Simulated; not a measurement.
# B3N4H7S: results and run times by method

B3N4H7S (SMILES NN1BNB(S)NB1) has 15 atoms, and is taken here as neutral and with spin multiplicity 1. A run at the r²SCAN-D4/def2-SVP level (151 basis functions) needed 9.3 s, on 2 threads of an AMD EPYC (Zen 3). Every run below took under ten seconds.

Neighbour distances include: B–S 1.83 Å, N–N 1.43 Å, B–N 1.41 to 1.42 Å, S–H 1.33 Å. Single points, run with an electronic-structure code. Hardware for each run: 2 threads of an AMD EPYC (Zen 3).

| Method | Basis | Energy (hartree) | HOMO–LUMO gap (eV) | Wall time | Notes |
| --- | --- | --- | --- | --- | --- |
| r²SCAN-D4 | def2-SVP (151 functions) | −695.66159 | 4.63 | 9.3 s | no search from other starts |
| HF | STO-3G (51 functions) | −685.63993 | – | 1.4 s |  |

No ratio is drawn from the two times, since the runs differ in settings.

The r²SCAN-D4/def2-SVP run was launched with `dft run input.yaml --threads 2 --pin off --max-ram 5220MiB --events-out events.jsonl --progress --plain --runs-dir runs`.

Times are wall-clock times, each measured once on a host shared with other jobs, which makes it rough. The times of the program are those of a development build of December 2026. Unless noted, its times include a search for a lower state from other starts. The results hold for the settings shown, and need not be converged.
